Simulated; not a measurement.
# What r²SCAN and PBE0 cost for C4H9PSSi

C4H9PSSi (SMILES C=C[Si]1(P)CCS1) has 16 atoms, and is taken here as neutral and with spin multiplicity 3, which need not be its ground state. A run at the PBE0/def2-SVPD level (227 basis functions) took 17 s, on 4 threads of an Arm Neoverse V1. Every run below took under a minute.

Neighbour distances include: Si–S 2.17 Å, Si–P 2.28 Å, C–S 1.88 Å, Si–C 1.88 to 1.91 Å. Single point, run with an electronic-structure code. Settings: def2-SVPD (227 functions); unrestricted. PBE0 took 17 s on 4 threads of an Arm Neoverse V1. Result: energy −1185.74236 hartree.

Another geometry was used too. Neighbour distances include: Si–S 2.18 Å, Si–P 2.26 Å, C–S 1.84 Å, Si–C 1.89 to 1.92 Å. Single point, run with an electronic-structure code. Settings: def2-SVP (155 functions); unrestricted; no search from other starts. r²SCAN-D4 took 6.6 s on 4 threads of an Arm Neoverse V1. Result: energy −1186.12342 hartree.

The PBE0/def2-SVPD run was launched with `dft run input.yaml --threads 4 --pin off --max-ram 7830MiB --events-out events.jsonl --progress --plain --runs-dir runs`.

Each time is the wall time of a single run on a host shared with other jobs, which makes it rough. The times of the program are those of a development build of December 2026. Unless noted, its times include a search for a lower state from other starts. The results hold for the settings shown, and need not be converged.
